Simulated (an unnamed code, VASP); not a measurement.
Cd2Si16N24 at 2 levels of theory: results, times and hardware

The system is a supercell of composition Cd2Si16N24. A run at the HSE06 level (42 atoms, 1×1×1 shifted k mesh) needed 23 s in the unnamed code, on one NVIDIA H100 GPU and 2 threads of an AMD EPYC 7R13 (Zen 3).

Cell: 42 atoms, edges of 7.625, 7.625 and 8.731 Å, angles of 90°, 90° and 120°, 10.47 Å³ per atom. Single point with forces, populations, fields on a grid and analysis of states, run with the unnamed code. Settings: plane waves to 420 eV with PAW; a 1×1×1 shifted k mesh; no spin polarisation; symmetry off. HSE06 took 23 s on one NVIDIA H100 GPU and 2 threads of an AMD EPYC 7R13 (Zen 3). Result: gap 0.50 eV, largest force 0.340 eV/Å.

At one k point in this cell, the results of HSE06 may be off.

Cell: 42 atoms, edges of 7.625, 7.625 and 8.731 Å, angles of 90°, 90° and 120°, 10.47 Å³ per atom. Its atoms' positions may differ from those above. Single point with forces, stress and populations, computed with VASP 6.6.1. Settings: plane waves to 520 eV with PAW (Cd, N, Si); a 1×1×1 shifted k mesh; spin-polarised; symmetry off; PBEsol with 1 MPI rank on an Intel Xeon Platinum 8481C (Sapphire Rapids). Result: gap 3.26 eV, pressure 11.3 GPa, largest force 0.186 eV/Å.

The HSE06 run was launched with:
    dft run in.yaml --threads 2 --pin off --max-ram 30400MiB --runs-dir r --events-out ev --progress --plain --backend cuda --devices 0, --max-vram 18GiB

Each time is the wall time of a single run on a shared host, where other jobs can slow it. Other jobs may have used the GPU too. The unnamed code was a development build of December 2026, and later builds may differ in speed. Gaps lie between the cell's highest filled and lowest empty level on the k mesh. The 1×1×1 mesh is coarse, and a denser one would cost more. Results belong to these settings; their convergence is not shown here.
